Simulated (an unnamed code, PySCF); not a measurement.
# How long does CCSD(T) take for C3H8Al?

C3H8Al (SMILES C=[C](C)[AlH3-]) has 12 atoms, and is taken here with a charge of −1 and with spin multiplicity 1. A run at the CCSD(T)/def2-SVPD level (148 basis functions) finished in 20 s in the unnamed code, on 4 threads of an Arm Neoverse N1.

Neighbour distances: Al–C 2.06 Å, C–C 1.33 to 1.51 Å, Al–H 1.62 Å, C–H 1.08 to 1.10 Å. NMR calculations, run with PySCF 2.14.0 (with in-house routines). Settings: pcSseg-1 (115 functions); density fitting.
- PW91: mean C shielding 70.0 ppm, mean H shielding 28.15 ppm, HOMO–LUMO gap 4.96 eV
- PBE0 (also field gradients): mean C shielding 74.5 ppm, mean H shielding 28.24 ppm, HOMO–LUMO gap 7.13 eV

Another geometry was used too. Neighbour distances: Al–C 2.04 Å, C–C 1.35 to 1.51 Å, Al–H 1.64 to 1.65 Å, C–H 1.10 to 1.11 Å. Single points, run with the unnamed code. Each run used 4 threads of an Arm Neoverse N1.
- MP2 (def2-TZVPPD, 295 functions; 8 frozen orbitals): 7.5 s; energy −360.83778 hartree, correlation energy −0.62317 hartree
- CCSD(T) (def2-SVPD, 148 functions; 8 frozen orbitals): 20 s; energy −360.62039 hartree, correlation energy −0.61413 hartree

No cost ratio is given, since the runs differ in settings.

Another geometry was used too. Neighbour distances: Al–C 2.05 Å, C–C 1.33 to 1.52 Å, Al–H 1.61 to 1.62 Å, C–H 1.08 to 1.09 Å. Single point, run with the unnamed code. Settings: def2-SVPD (148 functions); no search from other starts. r²SCAN-D4 took 2.7 s on 4 threads of an Arm Neoverse N1. Result: energy −361.29801 hartree.

The CCSD(T)/def2-SVPD run was launched with `dft run input.yaml --threads 4 --pin off --max-ram 7830MiB --events-out events.jsonl --progress --plain --runs-dir runs`.

Each time is the wall time of a single run on a shared host, where other jobs can slow it. The times of the unnamed code are those of a development build of December 2026. Unless noted, its times include a search for a lower state from other starts. Results belong to these settings; their convergence is not shown here.
